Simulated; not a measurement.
The cost of calculations on Ti2Zn

The system is a crystal of composition Ti2Zn. A relaxation of cell and atoms at the r²SCAN level (3 atoms, 12×12×12 k mesh) took 54 s, on 2 threads of an Arm Neoverse V1. Every run below took under ten minutes.

Starting cell: 3 atoms, space group I4/mmm, edges of 5.707 Å, angles of 149.3°, 149.3° and 44°, 16.10 Å³ per atom. Relaxations of cell and atoms, computed with an electronic-structure code. Settings: no spin polarisation.

Method  Basis        k mesh    Relaxed volume (Å³/atom)  Gap (eV)  Wall time  Hardware
PBE     PAW, 420 eV  12×12×12  16.35                     none      31 s       2 threads, Arm Neoverse V1
PBEsol  PAW, 420 eV  12×12×12  15.69                     none      39 s       2 threads, Arm Neoverse V1
r²SCAN  PAW, 500 eV  12×12×12  16.07                     none      54 s       2 threads, Arm Neoverse V1
r²SCAN  PAW, 500 eV  22×22×22  16.08                     none      6.9 min    1 thread, Arm Neoverse V2

No ratio to PBE is drawn for r²SCAN (12×12×12 mesh) or r²SCAN (22×22×22 mesh), since the runs differ in hardware or settings.

The r²SCAN (12×12×12 mesh) run was launched with:
    dft run input.yaml --threads 2 --pin off --max-ram 5632MiB --backend cpu --events-out ev --progress --plain --runs-dir out

Times are wall-clock times, each measured once on a shared host, where other jobs can slow it. The program was a development build of December 2026, and later builds may differ in speed. Results belong to these settings; their convergence is not shown here.
